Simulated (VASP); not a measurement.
# The cost of calculations on LiBi

The system is a crystal of composition LiBi. A run at the r²SCAN level (4 atoms, 11×11×8 k mesh) needed 30 min in VASP, with 1 MPI rank on an AMD EPYC (Zen 5).

Starting cell: 4 atoms, space group P6_3mc, edges of 4.350, 4.350 and 7.104 Å, angles of 90°, 90° and 120°, 29.10 Å³ per atom. Relaxation of cell and atoms, computed with VASP 6.6.1. Settings: plane waves to 600 eV with PAW (Bi_d, Li_sv); a 7×7×4 k mesh; no spin polarisation. LDA took 24 min with 1 MPI rank on an AMD EPYC 7R13 (Zen 3). Result: relaxed volume 26.28 Å³/atom, no gap.

Another cell: 4 atoms, space group P6_3/mmc, edges of 4.464, 4.464 and 5.349 Å, angles of 90°, 90° and 120°, 23.07 Å³ per atom. Single point with forces and stress, run with VASP 6.6.1. Settings: plane waves to 830 eV with PAW (Bi_d, Li_sv); an 11×11×8 k mesh; no spin polarisation. r²SCAN took 30 min with 1 MPI rank on an AMD EPYC (Zen 5). Result: no gap, pressure 0.1 GPa.

The time of r²SCAN includes a first step with PBE, which took 3.3 min.

Each step of the r²SCAN run was launched with `mpirun -np 1 vasp_std > vasp.out`.

Each time is the wall time of a single run on a host shared with other jobs, which makes it rough. The results hold for the settings shown, and need not be converged.
